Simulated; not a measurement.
# What PBE and CCSD(T) cost for CH6BNSZn

CH6BNSZn has 11 atoms, and is taken here with a charge of +1 and with spin multiplicity 2. A run at the CCSD(T)/def2-TZVPP level (283 basis functions) needed 37 s, on one NVIDIA H100 GPU and 2 threads of an AMD EPYC 7R13 (Zen 3). Every run below took under a minute.

Neighbour distances include: Zn–S 2.20 Å, Zn–C 1.98 Å, B–S 1.77 Å, C–N 1.46 Å. Single points, computed with an electronic-structure code. Settings: unrestricted. Hardware for each run: one NVIDIA H100 GPU and 2 threads of an AMD EPYC 7R13 (Zen 3).

| Method | Basis | Energy (hartree) | Correlation energy (hartree) | Wall time | Notes |
| --- | --- | --- | --- | --- | --- |
| PBE-D4 | def2-TZVPP (283 functions) | −2298.10071 | – | 4.9 s |  |
| r²SCAN-D4 | def2-TZVPP (283 functions) | −2298.58317 | – | 6.5 s |  |
| B3LYP-D4 | def2-TZVPP (283 functions) | −2298.78052 | – | 6.5 s |  |
| PBE0-D4 | def2-TZVPP (283 functions) | −2298.15854 | – | 6.0 s |  |
| ωB97M-V | def2-TZVPP (283 functions) | −2298.50175 | – | 11 s |  |
| B2PLYP | def2-TZVPP (283 functions) | −2298.17065 | – | 7.5 s | 17 frozen orbitals |
| MP2 | def2-QZVPP (521 functions) | −2296.90990 | −1.21516 | 11 s | 17 frozen orbitals |
| CCSD(T) | def2-TZVPP (283 functions) | −2296.82116 | −1.18461 | 37 s | 17 frozen orbitals |

No ratio to PBE-D4/def2-TZVPP is drawn for the higher levels, because of different settings or searches for a lower state.

The CCSD(T)/def2-TZVPP run was launched with `dft run in.yaml --threads 2 --pin off --events-out ev --progress --plain --max-ram 22528MiB --backend cuda --devices 0, --max-vram 18GiB`.

Each time is the wall time of a single run on a shared host, where other jobs can slow it. Other jobs may have used the GPU too. The times of the program are those of a development build of December 2026. Unless noted, its times include a search for a lower state from other starts. The results hold for the settings shown, and need not be converged.
